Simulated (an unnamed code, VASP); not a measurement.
BiSb: PBEsol and r²SCAN

The system is a crystal of composition BiSb. A relaxation of cell and atoms at the r²SCAN+rVV10 level (4 atoms, 6×6×6 k mesh) took 2.0 min in the unnamed code, on 2 threads of an AMD EPYC 7R13 (Zen 3).

Starting cell: 4 atoms, space group Cmcm, edges of 6.640, 6.640 and 4.469 Å, angles of 90°, 90° and 140.8°, 31.14 Å³ per atom. Relaxation of cell and atoms, run with the unnamed code. Further output: fields on a grid. Settings: plane waves to 500 eV with PAW; a 6×6×6 k mesh; no spin polarisation. r²SCAN+rVV10 took 2.0 min on 2 threads of an AMD EPYC 7R13 (Zen 3). Result: relaxed volume 31.73 Å³/atom, no gap.

The cell is the same as at the start above. Single point with forces, stress and fields on a grid, computed with VASP 6.6.1. Settings: plane waves to 500 eV with PAW (Bi_d, Sb); a 6×6×4 k mesh; no spin polarisation; PBEsol. Result: no gap, pressure −0.1 GPa, largest force 0.018 eV/Å.

The r²SCAN+rVV10 run was launched with:
    dft run input.yaml --threads 2 --pin off --max-ram 29491MiB --backend cpu --events-out ev --progress --plain --runs-dir out

Times are wall-clock times, each measured once on a shared host, where other jobs can slow it. The unnamed code was a development build of December 2026, and later builds may differ in speed. The results hold for the settings shown, and need not be converged.
